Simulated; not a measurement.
What PBE and full CI cost for BH2Br

BH2Br (SMILES BBr) has 4 atoms, and is taken here as neutral and with spin multiplicity 3, which need not be its ground state. A run at the full CI/STO-3G level (25 basis functions) finished in 7.8 s, on 1 thread of an Arm Neoverse V2. Every run below took under a minute.

Neighbour distances: B–Br 1.89 Å, B–H 1.19 Å. Single points, computed with an electronic-structure code. Settings: STO-3G (25 functions); unrestricted. Each run used 1 thread of an Arm Neoverse V2.

Method    Energy (hartree)  Correlation energy (hartree)  Wall time  Notes
PBE       −2571.09145       –                             1.6 s
SVWN5     −2567.50486       –                             0.91 s
r²SCAN    −2571.65014       –                             4.8 s
HF        −2570.02547       –                             0.32 s
HSE06     −2571.31410       –                             2.3 s
PBE0      −2571.31591       –                             1.9 s
ωB97M-V   −2571.64497       –                             23 s
B2PLYP    −2571.18454       –                             2.3 s      10 frozen orbitals
MP2       −2570.05981       −0.03434                      0.32 s     10 frozen orbitals
RPA@PBE   −2570.12456       −0.11933                      2.0 s      10 frozen orbitals
CCSD(T)   −2570.08014       −0.05467                      0.50 s     10 frozen orbitals
CCSDT     −2570.08054       −0.05507                      1.0 s      10 frozen orbitals
CCSDT(Q)  −2570.08054       −0.05507                      1.6 s      10 frozen orbitals
full CI   −2570.08050       –                             7.8 s      10 frozen orbitals

No ratio to PBE is drawn for the higher levels, because of different settings or searches for a lower state. CCSDT(Q) lies 0.40 millihartree below CCSD(T).

The full CI run was launched with:
    dft run input.yaml --threads 1 --pin off --max-ram 2610MiB --events-out events.jsonl --progress --plain --runs-dir runs

Each time is the wall time of a single run on a host shared with other jobs, which makes it rough. The times of the program are those of a development build of December 2026. Unless noted, its times include a search for a lower state from other starts. The results hold for the settings shown, and need not be converged.
